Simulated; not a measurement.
# The cost of calculations on C2H10MoO2Si2

C2H10MoO2Si2 has 17 atoms, and is taken here as neutral and with spin multiplicity 3, which need not be its ground state. A run at the PBE0-D4/def2-TZVP level (298 basis functions) needed 2.3 min, on 4 threads of an Arm Neoverse V2.

Neighbour distances include: Mo–O 1.70 Å, Mo–C 2.10 Å, Si–C 1.90 Å, Si–H 1.50 to 1.51 Å. Single points, computed with an electronic-structure code. Settings: def2-TZVP (298 functions); unrestricted; no search from other starts; core potential. Each run used 4 threads of an Arm Neoverse V2.

| Method | Energy (hartree) | Wall time | Notes |
| --- | --- | --- | --- |
| PBE-D4 | −879.44081 | 31 s | started from an earlier run |
| r²SCAN-D4 | −879.82639 | 2.1 min | started from an earlier run |
| PBE0-D4 | −879.42900 | 2.3 min |  |

No ratio to PBE-D4 is drawn for r²SCAN-D4 or PBE0-D4, because of different settings or a start from an earlier run.

The PBE0-D4 run was launched with `dft run in.yaml --threads 4 --pin off --events-out ev --progress --plain --max-ram 4787MiB`.

Each time is the wall time of a single run on a host shared with other jobs, which makes it rough. The program was a development build of December 2026, and later builds may differ in speed. The results hold for the settings shown, and need not be converged.
